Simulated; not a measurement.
# How long does r²SCAN take for C3H2Zn?

C3H2Zn has 6 atoms, and is taken here as neutral and with spin multiplicity 1. A run at the r²SCAN-D4/def2-SVP level (83 basis functions) took 1.4 s, on 2 threads of an Arm Neoverse V2. Every run below took under ten seconds.

Neighbour distances: Zn–C 2.16 Å, C–C 1.38 to 1.47 Å, C–H 1.07 to 1.08 Å. Single points, computed with an electronic-structure code. Each run used 2 threads of an Arm Neoverse V2.
- r²SCAN-D4 (def2-SVP, 83 functions; no search from other starts): 1.4 s; energy −1894.28612 hartree
- HF (STO-3G, 35 functions): 0.56 s; energy −1870.35360 hartree

No cost ratio is given, since the runs differ in settings.

The r²SCAN-D4/def2-SVP run was launched with `dft run input.yaml --threads 2 --pin off --max-ram 4350MiB --events-out events.jsonl --progress --plain --runs-dir runs`.

Each time is the wall time of a single run on a host shared with other jobs, which makes it rough. The times of the program are those of a development build of December 2026. Unless noted, its times include a search for a lower state from other starts. Results belong to these settings; their convergence is not shown here.
